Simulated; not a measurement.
# The cost of calculations on Al4H

Al4H has 5 atoms, and is taken here with a charge of −1 and with spin multiplicity 3, which need not be its ground state. A run at the PBE0-D4/def2-TZVPD level (181 basis functions) needed 17 s, on 4 threads of an Arm Neoverse V1. Every run below took under a minute.

Neighbour distances: Al–Al 2.61 Å. No bond of normal length joins Al4 and H, which come within 2.05 Å. Single points, computed with an electronic-structure code. Settings: def2-TZVPD (181 functions); unrestricted; no search from other starts. Hardware for each run: 4 threads of an Arm Neoverse V1.
- PBE-D4 (started from an earlier run): 11 s; energy −969.79836 hartree
- r²SCAN-D4 (started from an earlier run): 24 s; energy −970.20809 hartree
- PBE0-D4: 17 s; energy −969.87302 hartree

No ratio to PBE-D4 is drawn for r²SCAN-D4 or PBE0-D4, because of different settings or a start from an earlier run. The highest filled level lies above zero in at least one run, where the extra charge is then held only by the finite basis.

The PBE0-D4 run was launched with `dft run in.yaml --threads 4 --pin off --events-out ev --progress --plain --max-ram 3916MiB`.

Each time is the wall time of a single run on a host shared with other jobs, which makes it rough. The program was a development build of December 2026, and later builds may differ in speed. The results hold for the settings shown, and need not be converged.
